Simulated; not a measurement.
# CH4CaGeSi: results and run times by method

CH4CaGeSi has 8 atoms, and is taken here as neutral and with spin multiplicity 1. A run at the r²SCAN-D4/def2-SVP level (108 basis functions) needed 3.3 s, on 2 threads of an Arm Neoverse V1. Every run below took under ten seconds.

Neighbour distances include: Ca–Ge 2.87 Å, Ge–C 1.87 Å, Ca–Si 2.75 Å, Ca–C 2.84 Å. Single points, computed with an electronic-structure code. Each run used 2 threads of an Arm Neoverse V1.

| Method | Basis | Energy (hartree) | Wall time | Notes |
| --- | --- | --- | --- | --- |
| r²SCAN-D4 | def2-SVP (108 functions) | −3083.91756 | 3.3 s | no search from other starts |
| HF | STO-3G (49 functions) | −3046.81924 | 0.32 s |  |

No ratio is drawn from the two times, since the runs differ in settings.

The r²SCAN-D4/def2-SVP run was launched with `dft run input.yaml --threads 2 --pin off --max-ram 4350MiB --events-out events.jsonl --progress --plain --runs-dir runs`.

Times are wall-clock times, each measured once on a shared host, where other jobs can slow it. The program was a development build of December 2026, and later builds may differ in speed. Unless noted, its times include a search for a lower state from other starts. Results belong to these settings; their convergence is not shown here.
